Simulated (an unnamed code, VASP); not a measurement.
# Timings for KAlO3: PBE, HSE06 and more

The system is a crystal of composition KAlO3. A run at the HSE06 level (5 atoms, 6×6×6 k mesh) needed 60 s in the unnamed code, on one NVIDIA H100 GPU and 2 threads of an AMD EPYC 7R13 (Zen 3).

Cell: 5 atoms, space group Pm-3m, edges of 3.867 Å, angles of 90°, 11.57 Å³ per atom. Single points with forces and stress, computed with the unnamed code. Settings: no spin polarisation.

| Method | Basis | k mesh | Gap (eV) | Pressure (GPa) | Wall time | Hardware | Notes |
| --- | --- | --- | --- | --- | --- | --- | --- |
| PBE | PAW, 420 eV | 7×7×7 | none | −1.1 | 1.7 s | 2 threads, Intel Xeon at 2.5 GHz (Skylake/Cascade Lake) |  |
| r²SCAN | PAW, 500 eV | 7×7×7 | none | −5.7 | 6.8 s | 2 threads, Arm Neoverse V1 | also bands on a path |
| HSE06 | PAW, 420 eV | 6×6×6 | none | −5.6 | 60 s | 1 × NVIDIA H100 + 2 threads, AMD EPYC 7R13 (Zen 3) | also bands on a path |
| PBE0 | PAW, 420 eV | 6×6×6 | none | −5.6 | 50 s | 1 × NVIDIA H100 + 2 threads, AMD EPYC 7R13 (Zen 3) | also fields on a grid |

No ratio to PBE is drawn for r²SCAN, HSE06 or PBE0, since the runs differ in hardware and settings.

The starting cell is the same as above. Relaxations of cell and atoms, computed with VASP 6.6.1. Settings: plane waves to 600 eV with PAW (Al, K_sv, O); a 7×7×7 k mesh; no spin polarisation.

| Method | Relaxed volume (Å³/atom) | Gap (eV) | Hardware |
| --- | --- | --- | --- |
| LDA | 10.61 | none | 1 MPI rank, Intel Xeon Platinum 8488C (Sapphire Rapids) |
| r²SCAN | 11.03 | none | 1 MPI rank, Intel Xeon Platinum 8375C (Ice Lake) |

The cell relaxes to 11.03 Å³ per atom with r²SCAN, against 10.61 with LDA.

Each step of the r²SCAN (VASP) run was launched with `mpirun -np 1 vasp_std > vasp.out`.

Each time is the wall time of a single run on a host shared with other jobs, which makes it rough. Other jobs may have used the GPU too. The unnamed code was a development build of December 2026, and later builds may differ in speed. Results belong to these settings; their convergence is not shown here.
